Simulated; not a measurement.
Timings for NaAuGa2N2: PBE and r²SCAN

The system is a crystal of composition NaAuGa2N2. A run at the r²SCAN level (6 atoms, 12×12×4 k mesh) needed 26 s, on 1 thread of an Intel Xeon Platinum 8488C (Sapphire Rapids). Every run below took under five minutes.

Cell: 6 atoms, space group P-3m1, edges of 3.156, 3.156 and 9.615 Å, angles of 90°, 90° and 120°, 13.82 Å³ per atom. Single points with forces and stress, computed with an electronic-structure code. Settings: a 12×12×4 k mesh; no spin polarisation. Hardware for each run: 1 thread of an Intel Xeon Platinum 8488C (Sapphire Rapids).

Method  Basis        Gap (eV)  Pressure (GPa)  Largest force (eV/Å)  Wall time  Notes
PBE     PAW, 420 eV  none      0.0             0.004                 1.9 min    also bands on a path, DOS, Bader charges, populations and fields on a grid
r²SCAN  PAW, 500 eV  none      −4.3            0.250                 26 s

No ratio is drawn from the two times, since the runs differ in settings.

The r²SCAN run was launched with:
    dft run input.yaml --threads 1 --pin off --max-ram 2560MiB --backend cpu --events-out ev --progress --plain --runs-dir out

Times are wall-clock times, each measured once on a shared host, where other jobs can slow it. The times of the program are those of a development build of December 2026. Results belong to these settings; their convergence is not shown here.
